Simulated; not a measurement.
# CuGeSiH3: results and run times by method

CuGeSiH3 (SMILES [SiH2]=[Ge+][CuH-]) has 6 atoms, and is taken here as neutral and with spin multiplicity 1. A run at the r²SCAN-D4/def2-SVP level (96 basis functions) finished in 2.3 s, on 2 threads of an Intel Xeon Platinum 8488C (Sapphire Rapids). Every run below took under ten seconds.

Neighbour distances: Cu–Ge 2.56 Å, Ge–Si 2.28 Å, Cu–H 1.54 Å, Si–H 1.47 Å. Single points, computed with an electronic-structure code. Each one ran with 2 threads of an Intel Xeon Platinum 8488C (Sapphire Rapids).
- r²SCAN-D4 (def2-SVP, 96 functions; no search from other starts): 2.3 s; energy −4008.09687 hartree, HOMO–LUMO gap 0.50 eV
- HF (STO-3G, 48 functions): 4.8 s; energy −3959.30405 hartree

No cost ratio is given, since the runs differ in settings.

The r²SCAN-D4/def2-SVP run was launched with `dft run input.yaml --threads 2 --pin off --max-ram 4350MiB --events-out events.jsonl --progress --plain --runs-dir runs`.

Each time is the wall time of a single run on a host shared with other jobs, which makes it rough. The times of the program are those of a development build of December 2026. Unless noted, its times include a search for a lower state from other starts. Results belong to these settings; their convergence is not shown here.
